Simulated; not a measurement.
# What PBE and MP2 cost for Ga3H5O7

Ga3H5O7 has 15 atoms, and is taken here as neutral and with spin multiplicity 1. A run at the MP2/def2-SVP level (219 basis functions) took 17 s, on 4 threads of an Arm Neoverse N1, building on an earlier run.

Neighbour distances include: Ga–Ga 2.87 to 2.95 Å, Ga–O 1.67 to 2.05 Å, O–O 1.44 Å, Ga–H 1.54 Å. Single points, run with an electronic-structure code. Settings: no search from other starts; started from an earlier run. Hardware for each run: 4 threads of an Arm Neoverse N1.

| Method | Basis | Energy (hartree) | Correlation energy (hartree) | HOMO–LUMO gap (eV) | Dipole (D) | Wall time | Notes |
| --- | --- | --- | --- | --- | --- | --- | --- |
| PBE-D4 | def2-TZVP (391 functions) | −6303.11939 | – | 2.02 | – | 16 s |  |
| B97M-V | def2-TZVP (391 functions) | −6303.24715 | – | 2.45 | – | 63 s |  |
| r²SCAN-D4 | def2-TZVP (391 functions) | −6304.25409 | – | 2.55 | 5.93 | 34 s | also forces |
| BHLYP-D4 | def2-TZVP (391 functions) | −6304.19445 | – | 6.57 | – | 49 s |  |
| PBE0-D4 | def2-TZVP (391 functions) | −6303.21026 | – | 4.37 | – | 56 s |  |
| MP2 | def2-SVP (219 functions) | −6297.61278 | −1.96916 | – | – | 17 s | 34 frozen orbitals |

No ratio to PBE-D4/def2-TZVP is drawn for the higher levels, because of different settings or a start from an earlier run.

The MP2/def2-SVP run was launched with `dft run in.yaml --threads 4 --pin off --events-out ev --progress --plain --max-ram 6963MiB`.

Each time is the wall time of a single run on a host shared with other jobs, which makes it rough. The program was a development build of December 2026, and later builds may differ in speed. Results belong to these settings; their convergence is not shown here.
